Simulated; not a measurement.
# How long does r²SCAN take for C4H3P?

C4H3P (SMILES P#CC1C=C1) has 8 atoms, and is taken here as neutral and with spin multiplicity 1. A run at the r²SCAN-D4/def2-SVP level (89 basis functions) took 4.5 s, on 1 thread of an Intel Xeon at 2.5 GHz (Skylake/Cascade Lake). Every run below took under ten seconds.

Neighbour distances: C–P 1.56 Å, C–C 1.29 to 1.52 Å, C–H 1.06 to 1.09 Å. Single points, run with an electronic-structure code. Each one ran with 1 thread of an Intel Xeon at 2.5 GHz (Skylake/Cascade Lake).
- r²SCAN-D4 (def2-SVP, 89 functions; no search from other starts): 4.5 s; energy −495.09548 hartree
- HF (STO-3G, 32 functions): 0.54 s; energy −488.06132 hartree

No cost ratio is given, since the runs differ in settings.

The r²SCAN-D4/def2-SVP run was launched with `dft run input.yaml --threads 1 --pin off --max-ram 2610MiB --events-out events.jsonl --progress --plain --runs-dir runs`.

Times are wall-clock times, each measured once on a shared host, where other jobs can slow it. The times of the program are those of a development build of December 2026. Unless noted, its times include a search for a lower state from other starts. The results hold for the settings shown, and need not be converged.
